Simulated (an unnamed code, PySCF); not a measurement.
The cost of calculations on C5H6F3P

C5H6F3P (SMILES CC(C)=C=PC(F)(F)F) has 15 atoms, and is taken here as neutral and with spin multiplicity 1.

Neighbour distances: C–P 1.64 to 1.92 Å, C–F 1.34 Å, C–C 1.30 to 1.50 Å, C–H 1.09 Å. Single points, run with the unnamed code. Each run used 4 threads of an Arm Neoverse V2.

Method     Basis                     Energy (hartree)  Wall time  Notes
r²SCAN-D4  def2-SVP (160 functions)  −834.22845        2.0 s      no search from other starts
HF         STO-3G (55 functions)     −821.48116        0.22 s

No ratio is drawn from the two times, since the runs differ in settings.

Neighbour distances: C–P 1.64 to 1.92 Å, C–F 1.34 Å, C–C 1.30 to 1.50 Å, C–H 1.09 Å. NMR calculation with field gradients and fields on a grid, computed with PySCF 2.14.0 (with in-house routines). Settings: pcSseg-1 (190 functions); density fitting; PBE0. Result: mean C shielding 68.6 ppm, mean H shielding 29.63 ppm, HOMO–LUMO gap 5.72 eV.

The r²SCAN-D4/def2-SVP run was launched with:
    dft run input.yaml --threads 4 --pin off --max-ram 7830MiB --events-out events.jsonl --progress --plain --runs-dir runs

Times are wall-clock times, each measured once on a shared host, where other jobs can slow it. The unnamed code was a development build of December 2026, and later builds may differ in speed. Unless noted, its times include a search for a lower state from other starts. Results belong to these settings; their convergence is not shown here.
